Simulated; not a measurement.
# The cost of calculations on CH2GeTe

CH2GeTe (SMILES [CH]1=[GeH][Te]1) has 5 atoms, and is taken here as neutral and with spin multiplicity 1. A run at the r²SCAN-D4/def2-SVP level (82 basis functions) finished in 1.6 s, on 2 threads of an Arm Neoverse V1.

Neighbour distances include: Ge–Te 2.75 Å, C–Te 1.99 Å, Ge–C 1.96 Å, Ge–H 1.64 Å. Single points, run with an electronic-structure code. Each run used 2 threads of an Arm Neoverse V1.

| Method | Basis | Energy (hartree) | Wall time | Notes |
| --- | --- | --- | --- | --- |
| r²SCAN-D4 | def2-SVP (82 functions) | −2384.03582 | 1.6 s | no search from other starts; core potential |
| HF | STO-3G (52 functions) | −8637.33705 | 0.42 s |  |

No cost ratio is given, since the runs differ in settings.

The r²SCAN-D4/def2-SVP run was launched with `dft run input.yaml --threads 2 --pin off --max-ram 4350MiB --events-out events.jsonl --progress --plain --runs-dir runs`.

Times are wall-clock times, each measured once on a host shared with other jobs, which makes it rough. The program was a development build of December 2026, and later builds may differ in speed. Unless noted, its times include a search for a lower state from other starts. Results belong to these settings; their convergence is not shown here.
